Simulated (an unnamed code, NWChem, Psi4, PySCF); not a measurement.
# How long does full CI take for RbI?

RbI (SMILES [Rb][I]) has 2 atoms, and is taken here as neutral and with spin multiplicity 3, which need not be its ground state. A run at the full CI/STO-3G level (49 basis functions) finished in 14 s in the unnamed code, on 1 thread of an Arm Neoverse V1.

Neighbour distances: Rb–I 3.18 Å. Single points, run with the unnamed code. Settings: unrestricted. Each one ran with 1 thread of an Arm Neoverse V1.

| Method | Basis | Energy (hartree) | Correlation energy (hartree) | Wall time | Notes |
| --- | --- | --- | --- | --- | --- |
| BLYP | def2-TZVPP (90 functions) | −321.66276 | – | 48 s | core potential |
| revPBE | def2-TZVPP (90 functions) | −321.81452 | – | 90 s | core potential |
| r²SCAN | def2-TZVPP (90 functions) | −321.87629 | – | 3.7 min | core potential |
| HF | def2-TZVPP (90 functions) | −320.43904 | – | 8.4 s | core potential |
| B3LYP | def2-TZVPP (90 functions) | −321.85947 | – | 53 s | core potential |
| HSE06 | def2-TZVPP (90 functions) | −321.75757 | – | 52 s | core potential |
| ωB97M-V | def2-TZVPP (90 functions) | −321.67154 | – | 4.1 min | core potential |
| B2PLYP | def2-TZVPP (90 functions) | −321.50669 | – | 37 s | 4 frozen orbitals; core potential |
| MP2 | def2-TZVPP (90 functions) | −321.00867 | −0.56963 | 9.3 s | 4 frozen orbitals; core potential |
| RPA@PBE0 | def2-TZVPP (90 functions) | −321.14369 | −0.71196 | 35 s | 4 frozen orbitals; core potential |
| CCSD(T) | def2-TZVPP (90 functions) | −321.00673 | −0.56769 | 41 s | 4 frozen orbitals; core potential |
| CCSDT | STO-3G (49 functions) | −9758.27479 | −0.01994 | 8.4 s | 32 frozen orbitals |
| CCSDT(Q) | STO-3G (49 functions) | −9758.27478 | −0.01993 | 13 s | 32 frozen orbitals |
| full CI | STO-3G (49 functions) | −9758.27477 | – | 14 s | 32 frozen orbitals |

No ratio to BLYP/def2-TZVPP is drawn for the higher levels, because of different settings or searches for a lower state. MP2/def2-TZVPP gives 100 % of the correlation energy of CCSD(T)/def2-TZVPP.

The geometry is the same as above. Single points, computed with Psi4 1.11. Settings: def2-TZVPP (90 functions); unrestricted; core potential.

| Method | Energy (hartree) | Correlation energy (hartree) | Dipole (D) | Hardware | Notes |
| --- | --- | --- | --- | --- | --- |
| PBE | −321.73352 | – | 1.77 | 1 thread, Intel Xeon Platinum 8259CL (Cascade Lake) |  |
| M06-L | −321.90163 | – | 2.69 | 1 thread, Intel Xeon 6975P-C (Granite Rapids) |  |
| HF | −320.43904 | – | 3.65 | 1 thread, AMD EPYC 7R43 (Zen 3) |  |
| ωB97M-V | −321.67156 | – | 2.45 | 1 thread, Intel Xeon 6975P-C (Granite Rapids) |  |
| B2PLYP | −321.50669 | – | – | 1 thread, AMD EPYC 9R45 (Zen 5) | 4 frozen orbitals; density fitting for correlation |
| MP2 | −321.00867 | −0.56963 | – | 1 thread, AMD EPYC 7R43 (Zen 3) | 4 frozen orbitals |
| MP3 | −320.98706 | −0.54802 | – | 1 thread, Intel Xeon Platinum 8259CL (Cascade Lake) | 4 frozen orbitals |
| CCSD | −320.99706 | −0.55802 | – | 1 thread, Intel Xeon 6975P-C (Granite Rapids) | 4 frozen orbitals |

MP2 gives 102 % of the correlation energy of CCSD.

The geometry is the same as above. Single points, computed with NWChem 7.3.0. Settings: def2-TZVPP (90 functions); unrestricted; core potential.

| Method | Energy (hartree) | Correlation energy (hartree) | Dipole (D) | Hardware | Notes |
| --- | --- | --- | --- | --- | --- |
| PBE | −321.73352 | – | – | 1 thread, Intel Xeon 6975P-C (Granite Rapids) |  |
| r²SCAN | −321.87630 | – | – | 1 thread, Intel Xeon 6975P-C (Granite Rapids) |  |
| HF | −320.43904 | – | 3.65 | 1 thread, AMD EPYC 9R14 (Zen 4) |  |
| B3LYP | −321.85947 | – | – | 1 thread, Intel Xeon 6975P-C (Granite Rapids) |  |
| B2PLYP | −321.50669 | – | – | 1 thread, Intel Xeon 6975P-C (Granite Rapids) | 4 frozen orbitals |
| MP2 | −321.00867 | −0.56963 | – | 1 thread, AMD EPYC 9R14 (Zen 4) | 4 frozen orbitals |

The geometry is the same as above. Single points, computed with PySCF 2.14.0. Settings: def2-TZVPP (90 functions); unrestricted; core potential. Hardware for each run: 1 thread of an Arm Neoverse V2.

| Method | Energy (hartree) | Correlation energy (hartree) | Dipole (D) | Notes |
| --- | --- | --- | --- | --- |
| PBE | −321.73352 | – | 1.77 |  |
| r²SCAN | −321.87630 | – | 2.40 |  |
| B3LYP | −321.85541 | – | 2.19 |  |
| B2PLYP | −321.50246 | – | – | 4 frozen orbitals |
| CCSD(T) | −321.00270 | −0.56810 | – | 4 frozen orbitals |

The full CI/STO-3G run was launched with `dft run input.yaml --threads 1 --pin off --max-ram 2610MiB --events-out events.jsonl --progress --plain --runs-dir runs`.

Times are wall-clock times, each measured once on a shared host, where other jobs can slow it. The unnamed code was a development build of December 2026, and later builds may differ in speed. Unless noted, its times include a search for a lower state from other starts. Results belong to these settings; their convergence is not shown here.
